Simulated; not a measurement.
# What LDA and CCSD(T) cost for CH7N2OSc

CH7N2OSc (SMILES C[O][Sc]([NH2])[NH2]) has 12 atoms, and is taken here as neutral and with spin multiplicity 1. A run at the CCSD(T)/def2-TZVPP level (286 basis functions) needed 6.8 min, on 4 threads of an AMD EPYC 7R43 (Zen 3). Every run below took under ten minutes.

Neighbour distances include: Sc–O 1.87 Å, Sc–N 2.00 Å, C–O 1.38 Å, N–H 1.01 Å. Single points, computed with an electronic-structure code. Each one ran with 4 threads of an AMD EPYC 7R43 (Zen 3).

| Method | Basis | Energy (hartree) | Correlation energy (hartree) | HOMO–LUMO gap (eV) | Dipole (D) | Wall time | Notes |
| --- | --- | --- | --- | --- | --- | --- | --- |
| LDA | def2-TZVPP (286 functions) | −984.21465 | – | 3.33 | – | 1.6 s |  |
| revPBE-D4 | def2-TZVPP (286 functions) | −987.83374 | – | 3.44 | – | 2.7 s |  |
| B97M-V | def2-TZVPP (286 functions) | −987.74478 | – | 3.77 | – | 13 s |  |
| r²SCAN-D4 | def2-TZVPP (286 functions) | −987.82862 | – | 3.96 | 0.02 | 6.0 s | also forces |
| HSE06-D4 | def2-TZVPP (286 functions) | −987.51632 | – | 4.79 | – | 4.5 s |  |
| LC-ωPBE | def2-TZVPP (286 functions) | −987.67648 | – | 10.37 | – | 3.8 s |  |
| PBE0-D4 | def2-TZVPP (286 functions) | −987.53681 | – | 5.56 | – | 3.8 s |  |
| PBE-QIDH | def2-TZVPP (286 functions) | −987.39155 | – | – | – | 8.0 s | 9 frozen orbitals |
| MP2 | def2-QZVPP (531 functions) | −986.98610 | −1.25773 | – | – | 30 s | 9 frozen orbitals |
| RPA@PBE | def2-TZVPP (286 functions) | −987.45063 | −1.83700 | – | – | 8.5 s | 9 frozen orbitals |
| CCSD(T) | def2-TZVPP (286 functions) | −986.94072 | −1.23707 | – | – | 6.8 min | 9 frozen orbitals |

At the same numerical settings on the same kind of machine, PBE-QIDH/def2-TZVPP took about 5.0 times as long as LDA/def2-TZVPP, RPA@PBE/def2-TZVPP about 5.3 times and CCSD(T)/def2-TZVPP about 260 times. No ratio to LDA/def2-TZVPP is drawn for r²SCAN-D4/def2-TZVPP or MP2/def2-QZVPP, since the runs differ in settings.

The CCSD(T)/def2-TZVPP run was launched with `dft run in.yaml --threads 4 --pin off --events-out ev --progress --plain --max-ram 11315MiB`.

Times are wall-clock times, each measured once on a shared host, where other jobs can slow it. The program was a development build of December 2026, and later builds may differ in speed. Unless noted, its times include a search for a lower state from other starts. Results belong to these settings; their convergence is not shown here.
